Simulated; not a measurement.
# Ga48BO72 at 2 levels of theory: results, times and hardware

The system is a supercell of composition Ga48BO72. A run at the HSE06 level (121 atoms, 1×1×1 shifted k mesh) needed 3.2 min, on one NVIDIA H100 GPU and 4 threads of an AMD EPYC 7R13 (Zen 3). Every run below took under five minutes.

Cell: 121 atoms, edges of 12.277, 9.142 and 11.621 Å, angles of 90°, 103.7° and 90°, 10.47 Å³ per atom. Single point with forces, populations and analysis of states, computed with an electronic-structure code. Settings: plane waves to 420 eV with PAW; a 1×1×1 shifted k mesh; spin-polarised; symmetry off. HSE06 took 3.2 min on one NVIDIA H100 GPU and 4 threads of an AMD EPYC 7R13 (Zen 3). Result: gap 1.96 eV, largest force 0.812 eV/Å, net moment 1.00 μB.

The forces show that the atoms are well away from equilibrium.

Starting cell: 121 atoms, edges of 12.277, 9.142 and 11.621 Å, angles of 90°, 103.7° and 90°, 10.47 Å³ per atom. Its atoms' positions may differ from those above. Relaxation of the atoms, run with an electronic-structure code. Further output: populations and fields on a grid. Settings: plane waves to 420 eV with PAW; a 1×1×1 shifted k mesh; spin-polarised; symmetry off. PBEsol took 40 s on one NVIDIA H100 GPU and 4 threads of an AMD EPYC 7R13 (Zen 3). Result: gap 0.59 eV, net moment 1.00 μB.

The HSE06 run was launched with `dft run in.yaml --threads 4 --pin off --max-ram 42750MiB --runs-dir r --events-out ev --progress --plain --backend cuda --devices 0, --max-vram 37GiB`.

Times are wall-clock times, each measured once on a host shared with other jobs, which makes it rough. Other jobs may have used the GPU too. The program was a development build of December 2026, and later builds may differ in speed. With spin, its times can include a search for a lower state. Gaps lie between the cell's highest filled and lowest empty level on the k mesh. Results belong to these settings; their convergence is not shown here.
